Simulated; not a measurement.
# How long does PBE0 take for Al2B5?

Al2B5 has 7 atoms, and is taken here as neutral and with spin multiplicity 2. A run at the PBE0-D4/def2-TZVP level (229 basis functions) took 11 s, on 4 threads of an Arm Neoverse V1, building on an earlier run. Every run below took under a minute.

Neighbour distances: Al–B 2.17 to 2.47 Å, B–B 1.58 to 1.61 Å. Single points, computed with an electronic-structure code. Settings: def2-TZVP (229 functions); unrestricted; no search from other starts; started from an earlier run. Each one ran with 4 threads of an Arm Neoverse V1.

| Method | Energy (hartree) | Dipole (D) | Wall time | Notes |
| --- | --- | --- | --- | --- |
| PBE-D4 | −608.50163 | 0.16 | 5.5 s | also forces |
| r²SCAN-D4 | −608.81333 | – | 15 s |  |
| HF | −606.99712 | – | 14 s |  |
| LC-ωPBE | −608.58579 | – | 18 s |  |
| PBE0-D4 | −608.54974 | – | 11 s |  |

No ratio to PBE-D4 is drawn for r²SCAN-D4, LC-ωPBE or PBE0-D4, since the runs differ in settings.

The PBE0-D4 run was launched with `dft run in.yaml --threads 4 --pin off --events-out ev --progress --plain --max-ram 4787MiB`.

Each time is the wall time of a single run on a shared host, where other jobs can slow it. The program was a development build of December 2026, and later builds may differ in speed. The results hold for the settings shown, and need not be converged.
